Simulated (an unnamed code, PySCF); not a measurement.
# The cost of calculations on C6H7ClF

C6H7ClF (SMILES CC1(Cl)C[CH+]C=C1F) has 15 atoms, and is taken here with a charge of +1 and with spin multiplicity 1. A run at the CCSD(T)/def2-SVP level (151 basis functions) needed 44 s in the unnamed code, on 4 threads of an Arm Neoverse V2.

Neighbour distances: C–Cl 1.83 Å, C–F 1.29 Å, C–C 1.39 to 1.55 Å, C–H 1.10 to 1.12 Å. Single points, computed with the unnamed code. Hardware for each run: 4 threads of an Arm Neoverse V2.

| Method | Basis | Energy (hartree) | Correlation energy (hartree) | Wall time | Notes |
| --- | --- | --- | --- | --- | --- |
| MP2 | def2-TZVPP (357 functions) | −791.45071 | −1.38025 | 11 s | 12 frozen orbitals |
| CCSD(T) | def2-SVP (151 functions) | −790.73627 | −1.20582 | 44 s | 12 frozen orbitals |

No cost ratio is given, since the runs differ in settings.

Another geometry was used too. Neighbour distances: C–Cl 1.87 Å, C–F 1.29 Å, C–C 1.36 to 1.53 Å, C–H 1.08 to 1.10 Å. NMR calculation, run with PySCF 2.14.0 (with in-house routines). Settings: IGLO-II (231 functions); density fitting; PBE0. Result: mean C shielding 68.6 ppm, mean H shielding 27.41 ppm, HOMO–LUMO gap 5.02 eV.

Neighbour distances: C–Cl 1.87 Å, C–F 1.29 Å, C–C 1.36 to 1.53 Å, C–H 1.08 to 1.10 Å. Single point, computed with the unnamed code. Settings: def2-SVP (151 functions); no search from other starts. r²SCAN-D4 took 2.4 s on 4 threads of an Arm Neoverse V2. Result: energy −791.97837 hartree.

The CCSD(T)/def2-SVP run was launched with `dft run input.yaml --threads 4 --pin off --max-ram 7830MiB --events-out events.jsonl --progress --plain --runs-dir runs`.

Times are wall-clock times, each measured once on a shared host, where other jobs can slow it. The times of the unnamed code are those of a development build of December 2026. Unless noted, its times include a search for a lower state from other starts. The results hold for the settings shown, and need not be converged.
